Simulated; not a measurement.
# Zr3AlC2 at 2 levels of theory: results, times and hardware

The system is a crystal of composition Zr3AlC2. A relaxation of cell and atoms at the r²SCAN level (12 atoms, 12×12×2 k mesh) took 2.3 min, on 2 threads of an Arm Neoverse V2. Every run below took under five minutes.

Starting cell: 12 atoms, space group P6_3/mmc, edges of 3.336, 3.336 and 19.934 Å, angles of 90°, 90° and 120°, 16.01 Å³ per atom. Relaxation of cell and atoms, computed with an electronic-structure code. Settings: plane waves to 500 eV with PAW; a 12×12×2 k mesh; no spin polarisation. r²SCAN took 2.3 min on 2 threads of an Arm Neoverse V2. Result: relaxed volume 16.00 Å³/atom, no gap.

Starting cell: 12 atoms, space group P6_3/mmc, edges of 3.171, 3.171 and 19.237 Å, angles of 90°, 90° and 120°, 13.96 Å³ per atom. Relaxation of cell and atoms, computed with an electronic-structure code. Settings: plane waves to 420 eV with PAW; a 6×6×1 k mesh; no spin polarisation. PBEsol took 46 s on 2 threads of an Intel Xeon at 2.5 GHz (Skylake/Cascade Lake). Result: relaxed volume 15.61 Å³/atom, no gap.

The r²SCAN run was launched with `dft run input.yaml --threads 2 --pin off --max-ram 5120MiB --backend cpu --events-out ev --progress --plain --runs-dir out`.

Each time is the wall time of a single run on a shared host, where other jobs can slow it. The times of the program are those of a development build of December 2026. Results belong to these settings; their convergence is not shown here.
